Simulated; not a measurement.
# What PBE and CCSD(T) cost for CHNSi

CHNSi has 4 atoms, and is taken here as neutral and with spin multiplicity 1. A run at the CCSD(T)/def2-TZVPP level (118 basis functions) took 2.3 s, on 2 threads of an Intel Xeon Platinum 8488C (Sapphire Rapids). Every run below took under ten seconds.

Neighbour distances: Si–N 1.75 Å, C–N 1.18 Å, Si–H 1.52 Å. Single points, run with an electronic-structure code. Settings: def2-TZVPP (118 functions). Hardware for each run: 2 threads of an Intel Xeon Platinum 8488C (Sapphire Rapids).
- PBE-D4: 0.50 s; energy −382.65205 hartree
- r²SCAN-D4: 1.1 s; energy −382.82575 hartree
- B3LYP-D4: 0.90 s; energy −382.94265 hartree
- PBE0-D4: 0.80 s; energy −382.67638 hartree, HOMO–LUMO gap 3.96 eV
- ωB97M-V: 1.9 s; energy −382.87508 hartree
- CCSD(T) (7 frozen orbitals): 2.3 s; energy −382.28106 hartree, correlation energy −0.46076 hartree

At the same numerical settings on the same kind of machine, ωB97M-V took about 1.7 times as long as r²SCAN-D4, and CCSD(T) about 2.0 times. No ratio to r²SCAN-D4 is drawn for B3LYP-D4 or PBE0-D4, because of a very short run.

The CCSD(T) run was launched with `dft run in.yaml --threads 2 --pin off --events-out ev --progress --plain --max-ram 4352MiB`.

Each time is the wall time of a single run on a host shared with other jobs, which makes it rough. The program was a development build of December 2026, and later builds may differ in speed. Unless noted, its times include a search for a lower state from other starts. Results belong to these settings; their convergence is not shown here.
